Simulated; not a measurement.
# As2H6 at 11 levels of theory: results, times and hardware

As2H6 (SMILES [AsH3].[AsH3]) has 8 atoms, and is taken here as neutral and with spin multiplicity 1. A run at the CCSD(T)/def2-TZVPPD level (210 basis functions) finished in 30 s, on 4 threads of an Intel Xeon 6975P-C (Granite Rapids).

Neighbour distances: As–H 1.52 Å. No bond of normal length joins AsH3 and AsH3, which come within 3.69 Å. Single points, run with an electronic-structure code. Each run used 4 threads of an Intel Xeon 6975P-C (Granite Rapids).

| Method | Basis | Energy (hartree) | Correlation energy (hartree) | HOMO–LUMO gap (eV) | Wall time | Notes |
| --- | --- | --- | --- | --- | --- | --- |
| PBE-D4 | def2-TZVPPD (210 functions) | −4474.64117 | – | – | 1.0 s |  |
| revPBE-D4 | def2-TZVPPD (210 functions) | −4474.98383 | – | – | 0.85 s |  |
| B97M-V | def2-TZVPPD (210 functions) | −4474.50333 | – | – | 3.3 s |  |
| r²SCAN-D4 | def2-TZVPPD (210 functions) | −4475.30322 | – | – | 1.6 s |  |
| HF | STO-3G (42 functions) | −4422.01626 | – | – | 0.10 s |  |
| B3LYP-D4 | def2-TZVPPD (210 functions) | −4475.43001 | – | – | 1.3 s |  |
| HSE06-D4 | def2-TZVPPD (210 functions) | −4474.77903 | – | – | 1.6 s |  |
| PBE0-D4 | def2-TZVPPD (210 functions) | −4474.77689 | – | 7.53 | 1.5 s |  |
| B2PLYP | def2-TZVPPD (210 functions) | −4474.57105 | – | – | 2.6 s | 18 frozen orbitals |
| MP2 | def2-QZVPPD (388 functions) | −4473.09818 | −1.14565 | – | 8.5 s | 18 frozen orbitals |
| CCSD(T) | def2-TZVPPD (210 functions) | −4472.49868 | −0.63654 | – | 30 s | 18 frozen orbitals |

At the same numerical settings on the same kind of machine, PBE0-D4/def2-TZVPPD took about 1.5 times as long as PBE-D4/def2-TZVPPD, B2PLYP/def2-TZVPPD about 2.6 times and CCSD(T)/def2-TZVPPD about 30 times. No ratio to PBE-D4/def2-TZVPPD is drawn for MP2/def2-QZVPPD, since the runs differ in settings.

The CCSD(T)/def2-TZVPPD run was launched with `dft run in.yaml --threads 4 --pin off --events-out ev --progress --plain --max-ram 9574MiB`.

Each time is the wall time of a single run on a shared host, where other jobs can slow it. The times of the program are those of a development build of December 2026. Unless noted, its times include a search for a lower state from other starts. The results hold for the settings shown, and need not be converged.
